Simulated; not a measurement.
# Rb2CO3 at 4 levels of theory: results, times and hardware

The system is a periodic cell of composition Rb2CO3. A run at the PBE0 level (24 atoms, 4×2×2 k mesh) finished in 1.9 min, on 6 threads of an Intel Xeon 6975P-C (Granite Rapids). Every run below took under five minutes.

Starting cell: 24 atoms, space group P2_1/c, edges of 5.875, 10.129 and 7.307 Å, angles of 90°, 97.3° and 90°, 17.97 Å³ per atom. Relaxations of cell and atoms, run with an electronic-structure code. Settings: a 4×2×4 k mesh; no spin polarisation.
- LDA (plane waves to 420 eV with PAW): 71 s on 8 threads of an Intel Xeon Platinum 8259CL (Cascade Lake); relaxed volume 16.48 Å³/atom, gap 3.70 eV
- PBEsol (plane waves to 420 eV with PAW): 90 s on 8 threads of an Arm Neoverse V2; relaxed volume 17.91 Å³/atom, gap 3.53 eV
- r²SCAN (plane waves to 500 eV with PAW (an earlier set)): 2.5 min on 6 threads of an Intel Xeon 6975P-C (Granite Rapids); relaxed volume 17.97 Å³/atom, gap 4.16 eV

No ratio to LDA is drawn for r²SCAN, since the runs differ in hardware and settings.

Another cell: 24 atoms, space group P2_1/c, edges of 5.866, 10.044 and 7.400 Å, angles of 90°, 98.3° and 90°, 17.97 Å³ per atom. Single point with forces, stress, DOS, Bader charges, populations and fields on a grid, computed with an electronic-structure code. Settings: plane waves to 420 eV with PAW (an earlier set); a 4×2×2 k mesh; no spin polarisation. PBE0 took 1.9 min on 6 threads of an Intel Xeon 6975P-C (Granite Rapids). Result: gap 6.08 eV, pressure −0.2 GPa, largest force 0.488 eV/Å.

The PBE0 run was launched with `dft run input.yaml --threads 6 --pin off --max-ram 14336MiB --backend cpu --events-out ev --progress --plain --runs-dir out`.

Each time is the wall time of a single run on a shared host, where other jobs can slow it. The times of the program are those of a development build of December 2026. Gaps are read on the k mesh, which can miss the band edges. Results belong to these settings; their convergence is not shown here.
